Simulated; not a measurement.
# C6H8NP: results and run times by method

C6H8NP (SMILES CPc1ccccn1) has 16 atoms, and is taken here as neutral and with spin multiplicity 1. A run at the CCSD(T)/def2-SVP level (156 basis functions) took 37 s, on 4 threads of an Arm Neoverse V2. Every run below took under a minute.

Neighbour distances include: C–P 1.86 Å, C–N 1.34 Å, C–C 1.39 to 1.41 Å, P–H 1.43 Å. Single points, run with an electronic-structure code. Each run used 4 threads of an Arm Neoverse V2.

| Method | Basis | Energy (hartree) | Correlation energy (hartree) | Wall time | Notes |
| --- | --- | --- | --- | --- | --- |
| MP2 | def2-TZVPP (371 functions) | −628.46954 | −1.31139 | 11 s | 12 frozen orbitals |
| CCSD(T) | def2-SVP (156 functions) | −627.90275 | −1.17876 | 37 s | 12 frozen orbitals |

No ratio is drawn from the two times, since the runs differ in settings.

Another geometry was used too. Neighbour distances include: C–P 1.83 to 1.86 Å, C–N 1.32 to 1.33 Å, C–C 1.38 to 1.39 Å, P–H 1.39 Å. Single point, run with an electronic-structure code. Settings: def2-SVP (156 functions); no search from other starts. r²SCAN-D4 took 2.1 s on 4 threads of an Arm Neoverse V2. Result: energy −629.03363 hartree.

The CCSD(T)/def2-SVP run was launched with `dft run input.yaml --threads 4 --pin off --max-ram 7830MiB --events-out events.jsonl --progress --plain --runs-dir runs`.

Each time is the wall time of a single run on a shared host, where other jobs can slow it. The program was a development build of December 2026, and later builds may differ in speed. Unless noted, its times include a search for a lower state from other starts. The results hold for the settings shown, and need not be converged.
